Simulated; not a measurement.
# Timings for C2H10Si3: r²SCAN and PBE0

C2H10Si3 (SMILES C1[SiH2]C[SiH2][SiH2]1) has 15 atoms, and is taken here as neutral and with spin multiplicity 3, which need not be its ground state. A run at the PBE0/def2-SVPD level (192 basis functions) finished in 56 s, on 2 threads of an Arm Neoverse N1.

Neighbour distances: Si–Si 2.38 Å, Si–C 1.91 to 1.92 Å, Si–H 1.50 Å, C–H 1.11 Å. Single point, run with an electronic-structure code. Settings: def2-SVPD (192 functions); unrestricted. PBE0 took 56 s on 2 threads of an Arm Neoverse N1. Result: energy −949.73132 hartree.

Another geometry was used too. Neighbour distances: Si–Si 2.31 Å, Si–C 1.91 to 1.92 Å, Si–H 1.47 Å, C–H 1.09 Å. Single point, computed with an electronic-structure code. Settings: def2-SVP (132 functions); unrestricted; no search from other starts. r²SCAN-D4 took 13 s on 2 threads of an Arm Neoverse N1. Result: energy −950.05333 hartree.

The PBE0/def2-SVPD run was launched with `dft run input.yaml --threads 2 --pin off --max-ram 4350MiB --events-out events.jsonl --progress --plain --runs-dir runs`.

Each time is the wall time of a single run on a shared host, where other jobs can slow it. The times of the program are those of a development build of December 2026. Unless noted, its times include a search for a lower state from other starts. The results hold for the settings shown, and need not be converged.
